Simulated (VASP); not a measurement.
Timings for K2MnHgF6: PBE and r²SCAN

The system is a crystal of composition K2MnHgF6. A run at the r²SCAN+U level (10 atoms, 6×6×6 k mesh) needed 7.4 min in VASP, with 4 MPI ranks on an Intel Xeon 6975P-C (Granite Rapids).

Cell: 10 atoms, space group Fm-3m, edges of 6.249 Å, angles of 60°, 17.25 Å³ per atom. Single points with forces, stress and populations, run with VASP 6.6.1. Settings: a 6×6×6 k mesh; spin-polarised.

Method    Basis                             Gap (eV)  Pressure (GPa)  Largest force (eV/Å)  Net moment (μB)  Wall time  Hardware                                          Notes
PBE+U     PAW (F, Hg, K_sv, Mn_pv), 600 eV  0.31      0.4             0.512                 5.00             11 min     1 MPI rank, Intel Xeon Platinum 8375C (Ice Lake)  U = 3.9 eV on Mn
r²SCAN+U  PAW (F, Hg, K_sv, Mn_pv), 660 eV  0.83      −2.4            0.626                 5.00             7.4 min    4 MPI ranks, Intel Xeon 6975P-C (Granite Rapids)  U = 3.9 eV on Mn; also fields on a grid

No cost ratio is given, since the runs differ in hardware and settings. The forces show that the atoms are well away from equilibrium. The time of r²SCAN+U includes a first step with PBE, which took 2.9 min.

Each step of the r²SCAN+U run was launched with:
    mpirun -np 4 vasp_std > vasp.out

Each time is the wall time of a single run on a host shared with other jobs, which makes it rough. Gaps are read on the k mesh, which can miss the band edges. The results hold for the settings shown, and need not be converged.
